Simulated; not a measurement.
What BLYP and CCSD(T) cost for C6H18FHfN3

C6H18FHfN3 has 29 atoms, and is taken here as neutral and with spin multiplicity 1. A run at the CCSD(T)/def2-TZVPP level (618 basis functions) took 1.7 min, on one NVIDIA H100 GPU and 11 threads of an AMD EPYC 7R13 (Zen 3). Every run below took under five minutes.

Neighbour distances include: Hf–F 1.95 Å, Hf–N 2.04 Å, Hf–C 2.98 Å, C–N 1.44 to 1.45 Å. Single points, run with an electronic-structure code. Settings: core potential. Each run used one NVIDIA H100 GPU and 11 threads of an AMD EPYC 7R13 (Zen 3).

Method     Basis                        Energy (hartree)  Correlation energy (hartree)  HOMO–LUMO gap (eV)  Dipole (D)  Wall time  Notes
BLYP-D4    def2-TZVPP (618 functions)   −551.79187        –                             4.31                –           2.2 s
revPBE-D4  def2-TZVPP (618 functions)   −551.92295        –                             4.43                –           2.2 s
B97M-V     def2-TZVPP (618 functions)   −551.91892        –                             4.71                –           3.2 s
r²SCAN-D4  def2-TZVPP (618 functions)   −551.71525        –                             4.99                1.90        2.9 s      also forces
BHLYP-D4   def2-TZVPP (618 functions)   −551.59983        –                             8.12                –           2.6 s
HSE06-D4   def2-TZVPP (618 functions)   −551.36015        –                             5.58                –           3.1 s
PBE0-D4    def2-TZVPP (618 functions)   −551.39042        –                             6.33                –           2.3 s
PBE-QIDH   def2-TZVPP (618 functions)   −551.22807        –                             –                   –           4.2 s      10 frozen orbitals
MP2        def2-QZVPP (1191 functions)  −550.80236        −2.46504                      –                   –           7.0 s      10 frozen orbitals
RPA@PBE    def2-TZVPP (618 functions)   −551.83720        −3.66359                      –                   –           4.7 s      10 frozen orbitals
CCSD(T)    def2-TZVPP (618 functions)   −550.76758        −2.45447                      –                   –           1.7 min    10 frozen orbitals

No ratio to BLYP-D4/def2-TZVPP is drawn for the higher levels, because of different settings or a GPU on a shared host.

The CCSD(T)/def2-TZVPP run was launched with:
    dft run in.yaml --threads 11 --pin off --events-out ev --progress --plain --max-ram 166912MiB --backend cuda --devices 0, --max-vram 75GiB

Each time is the wall time of a single run on a host shared with other jobs, which makes it rough. The times of the program are those of a development build of December 2026. Unless noted, its times include a search for a lower state from other starts. The results hold for the settings shown, and need not be converged.
